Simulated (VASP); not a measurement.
# ZrC3 at 2 levels of theory: results, times and hardware

The system is a crystal of composition ZrC3. A run at the r²SCAN level (16 atoms, 6×6×4 k mesh) took 37 min in VASP, with 1 MPI rank on an Intel Xeon Platinum 8259CL (Cascade Lake).

Starting cell: 8 atoms, space group P6_3/mmc, edges of 3.906, 3.906 and 6.824 Å, angles of 90°, 90° and 120°, 11.27 Å³ per atom. Relaxation of cell and atoms, run with VASP 6.6.1. Settings: plane waves to 600 eV with PAW (C, Zr_sv); a 6×6×4 k mesh; no spin polarisation. PBE took 21 min with 1 MPI rank on an Intel Xeon. Result: relaxed volume 11.66 Å³/atom, no gap.

Another cell: 16 atoms, space group P6_3/mmc, edges of 4.750, 4.750 and 7.936 Å, angles of 90°, 90° and 60°, 9.69 Å³ per atom. Single point with forces and stress, computed with VASP 6.6.1. Settings: plane waves to 520 eV with PAW (C, Zr_sv); a 6×6×4 k mesh; no spin polarisation. r²SCAN took 37 min with 1 MPI rank on an Intel Xeon Platinum 8259CL (Cascade Lake). Result: no gap, pressure 2.5 GPa, largest force 1.294 eV/Å.

The forces show that the atoms are well away from equilibrium. The time of r²SCAN includes a first step with PBE, which took 16 min.

Each step of the r²SCAN run was launched with `mpirun -np 1 vasp_std > vasp.out`.

Each time is the wall time of a single run on a shared host, where other jobs can slow it. Results belong to these settings; their convergence is not shown here.
